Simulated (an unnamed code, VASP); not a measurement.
# How long does HSE06 take for Ga3Al13As16?

The system is a periodic cell of composition Ga3Al13As16. A run at the HSE06 level (96 atoms, 1×1×1 k mesh) finished in 80 s in the unnamed code, on one NVIDIA GB300 GPU and 8 threads of an Arm Neoverse V2.

Cell: 96 atoms, space group P1, edges of 11.988, 13.864 and 13.165 Å, angles of 90°, 22.79 Å³ per atom. Single points with forces, populations and analysis of states, run with the unnamed code. Settings: a 1×1×1 k mesh; no spin polarisation. Each one ran with one NVIDIA GB300 GPU and 8 threads of an Arm Neoverse V2.

| Method | Basis | Gap (eV) | Largest force (eV/Å) | Wall time |
| --- | --- | --- | --- | --- |
| r²SCAN | PAW, 500 eV | 1.95 | 0.082 | 9.1 s |
| HSE06 | PAW, 420 eV | 2.27 | 0.091 | 80 s |

No ratio is drawn from the two times, since the runs differ in settings.

The cell is the same as above. Single points with forces and stress, run with VASP 6.6.1. Settings: no spin polarisation.

| Method | Basis | k mesh | Gap (eV) | Pressure (GPa) | Largest force (eV/Å) | Hardware | Notes |
| --- | --- | --- | --- | --- | --- | --- | --- |
| PBEsol | PAW (Al, As, Ga_d), 500 eV | 1×1×1 shifted | 1.69 | 0.3 | 0.023 | 1 MPI rank, Intel Xeon 6975P-C (Granite Rapids) | symmetry off |
| r²SCAN | PAW (Al, As, Ga_d), 520 eV | 1×1×1 | 1.94 | 0.3 | 0.109 | 1 MPI rank, virtual AMD Turin |  |

The HSE06 run was launched with `dft run in.yaml --threads 8 --pin off --max-ram 118750MiB --runs-dir r --events-out ev --progress --plain --backend cuda --devices 0,`.

Each time is the wall time of a single run on a shared host, where other jobs can slow it. Other jobs may have used the GPU too. The unnamed code was a development build of December 2026, and later builds may differ in speed. Gaps are read on the k mesh, which can miss the band edges. Results belong to these settings; their convergence is not shown here.
